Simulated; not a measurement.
Timings for C6H11N: HF and r²SCAN

C6H11N (SMILES C=NCCC1CC1) has 18 atoms, and is taken here as neutral and with spin multiplicity 1. A run at the r²SCAN-D4/def2-SVP level (153 basis functions) took 2.2 s, on 4 threads of an Arm Neoverse V1.

Neighbour distances: C–N 1.25 to 1.43 Å, C–C 1.50 to 1.53 Å, C–H 1.08 to 1.10 Å. Single points, run with an electronic-structure code. Each run used 4 threads of an Arm Neoverse V1.

Method     Basis                     Energy (hartree)  Wall time  Notes
r²SCAN-D4  def2-SVP (153 functions)  −289.55992        2.2 s      no search from other starts
HF         STO-3G (46 functions)     −284.50756        0.20 s

No ratio is drawn from the two times, since the runs differ in settings.

The r²SCAN-D4/def2-SVP run was launched with:
    dft run input.yaml --threads 4 --pin off --max-ram 7830MiB --events-out events.jsonl --progress --plain --runs-dir runs

Times are wall-clock times, each measured once on a shared host, where other jobs can slow it. The times of the program are those of a development build of December 2026. Unless noted, its times include a search for a lower state from other starts. The results hold for the settings shown, and need not be converged.
